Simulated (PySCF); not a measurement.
# Timings for C7H15OPSi: CAM-B3LYP and PBE0

C7H15OPSi (SMILES COC1=C([SiH3])P1C(C)(C)C) has 25 atoms, and is taken here as neutral and with spin multiplicity 1. An NMR calculation at the PBE0/pcSseg-1 level (259 basis functions) finished in 1.9 min in PySCF, on 1 thread of an Arm Neoverse N1. Every run below took under five minutes.

Neighbour distances include: C–P 1.79 to 1.91 Å, Si–C 1.84 Å, C–O 1.31 to 1.42 Å, C–C 1.32 to 1.53 Å. NMR calculations, run with PySCF 2.14.0 (with in-house routines). Settings: pcSseg-1 (259 functions); density fitting. Each run used 1 thread of an Arm Neoverse N1.
- CAM-B3LYP: 2.9 min; mean C shielding 118.6 ppm, mean H shielding 29.16 ppm, HOMO–LUMO gap 8.41 eV
- PBE0 (continuum solvent, tetrahydrofuran): 1.9 min; mean C shielding 122.2 ppm, mean H shielding 29.00 ppm, HOMO–LUMO gap 6.06 eV

No cost ratio is given, since the runs differ in settings.

Each time is the wall time of a single run on a shared host, where other jobs can slow it. Results belong to these settings; their convergence is not shown here.
